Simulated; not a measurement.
# SiICl3 at 3 levels of theory: results, times and hardware

SiICl3 has 5 atoms, and is taken here with a charge of +1 and with spin multiplicity 2. A run at the PBE0-D4/def2-TZVP level (198 basis functions) took 21 s, on 2 threads of an AMD EPYC 7R13 (Zen 3), building on an earlier run. Every run below took under a minute.

Neighbour distances: Si–I 2.44 Å, Si–Cl 2.06 Å. Single points, run with an electronic-structure code. Settings: def2-TZVP (198 functions); unrestricted; no search from other starts; core potential; started from an earlier run. Each one ran with 2 threads of an AMD EPYC 7R13 (Zen 3).

| Method | Energy (hartree) | Wall time |
| --- | --- | --- |
| PBE-D4 | −1966.97715 | 20 s |
| r²SCAN-D4 | −1967.68620 | 27 s |
| PBE0-D4 | −1967.12509 | 21 s |

No ratio to PBE-D4 is drawn for r²SCAN-D4 or PBE0-D4, because of a start from an earlier run.

The PBE0-D4 run was launched with `dft run in.yaml --threads 2 --pin off --events-out ev --progress --plain --max-ram 22528MiB --backend cpu`.

Each time is the wall time of a single run on a shared host, where other jobs can slow it. The program was a development build of December 2026, and later builds may differ in speed. Results belong to these settings; their convergence is not shown here.
